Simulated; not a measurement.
What PBE and CCSD(T) cost for Zn3

Zn3 has 3 atoms, and is taken here with a charge of +1 and with spin multiplicity 4, which need not be its ground state. A run at the CCSD(T)/def2-TZVP level (144 basis functions) needed 12 s, on 4 threads of an Arm Neoverse V2, building on an earlier run. Every run below took under a minute.

Neighbour distances: Zn–Zn 2.89 Å. Single points, run with an electronic-structure code. Settings: unrestricted; no search from other starts. Hardware for each run: 4 threads of an Arm Neoverse V2.

Method   Basis                      Energy (hartree)  Correlation energy (hartree)  Wall time  Notes
LDA      def2-TZVP (144 functions)  −5329.10754       –                             0.95 s     started from an earlier run
PBE      def2-TZVP (144 functions)  −5337.00859       –                             1.9 s      started from an earlier run
r²SCAN   def2-TZVP (144 functions)  −5337.75658       –                             5.0 s      started from an earlier run
HF       STO-3G (54 functions)      −5272.19103       –                             7.5 s
B3LYP    def2-TZVP (144 functions)  −5337.96231       –                             3.3 s      started from an earlier run
HSE06    def2-TZVP (144 functions)  −5337.06140       –                             3.2 s      started from an earlier run
PBE0     def2-TZVP (144 functions)  −5337.06456       –                             3.3 s      started from an earlier run
RPA@PBE  def2-TZVP (144 functions)  −5334.47650       −1.47049                      3.0 s      27 frozen orbitals; started from an earlier run
CCSD(T)  def2-TZVP (144 functions)  −5334.19642       −1.08443                      12 s       27 frozen orbitals; started from an earlier run

No ratio to PBE/def2-TZVP is drawn for the higher levels, because of different settings or a start from an earlier run. ⟨S²⟩ of the unrestricted determinant reaches 6.80, against 3.75 for a pure spin state.

The CCSD(T)/def2-TZVP run was launched with:
    dft run in.yaml --threads 4 --pin off --events-out ev --progress --plain --max-ram 3916MiB

Times are wall-clock times, each measured once on a shared host, where other jobs can slow it. The times of the program are those of a development build of December 2026. Results belong to these settings; their convergence is not shown here.
